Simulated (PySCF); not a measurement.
# What ωB97X-D and PBE0 cost for CH10O2Si3

CH10O2Si3 (SMILES O[SiH2]O[SiH2]C[SiH3]) has 16 atoms, and is taken here as neutral and with spin multiplicity 1. An NMR calculation at the PBE0/pcSseg-1 level (173 basis functions) took 41 s in PySCF, on 1 thread of an Arm Neoverse N1. Every run below took under a minute.

Neighbour distances include: Si–O 1.65 Å, Si–C 1.87 to 1.88 Å, Si–H 1.48 to 1.50 Å, O–H 0.96 Å. NMR calculations, computed with PySCF 2.14.0 (with in-house routines). Settings: pcSseg-1 (173 functions); density fitting. Each one ran with 1 thread of an Arm Neoverse N1.

| Method | Mean C shielding (ppm) | Mean H shielding (ppm) | HOMO–LUMO gap (eV) | Wall time | Notes |
| --- | --- | --- | --- | --- | --- |
| PBE0 | 191.5 | 27.83 | 8.99 | 41 s | continuum solvent, cyclohexane |
| ωB97X-D | 191.9 | 28.06 | 12.64 | 55 s |  |

No ratio is drawn from the two times, since the runs differ in settings.

Times are wall-clock times, each measured once on a host shared with other jobs, which makes it rough. The results hold for the settings shown, and need not be converged.
